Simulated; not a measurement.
The cost of calculations on C2H2OSn

C2H2OSn (SMILES O[CH][C]#[Sn+]) has 6 atoms, and is taken here with a charge of +1 and with spin multiplicity 2. A run at the r²SCAN-D4/def2-SVP level (78 basis functions) took 6.3 s, on 1 thread of an Arm Neoverse V1.

Neighbour distances include: Sn–C 2.12 Å, C–O 1.31 Å, C–C 1.34 Å, O–H 0.97 Å. Single points, run with an electronic-structure code. Settings: unrestricted. Each one ran with 1 thread of an Arm Neoverse V1.

Method     Basis                    Energy (hartree)  Wall time  Notes
r²SCAN-D4  def2-SVP (78 functions)  −366.46292        6.3 s      no search from other starts; core potential
HF         STO-3G (44 functions)    −6112.83044       4.5 s

No cost ratio is given, since the runs differ in settings. ⟨S²⟩ of the unrestricted determinant reaches 1.13, against 0.75 for a pure spin state.

The r²SCAN-D4/def2-SVP run was launched with:
    dft run input.yaml --threads 1 --pin off --max-ram 2610MiB --events-out events.jsonl --progress --plain --runs-dir runs

Each time is the wall time of a single run on a host shared with other jobs, which makes it rough. The times of the program are those of a development build of December 2026. Unless noted, its times include a search for a lower state from other starts. The results hold for the settings shown, and need not be converged.
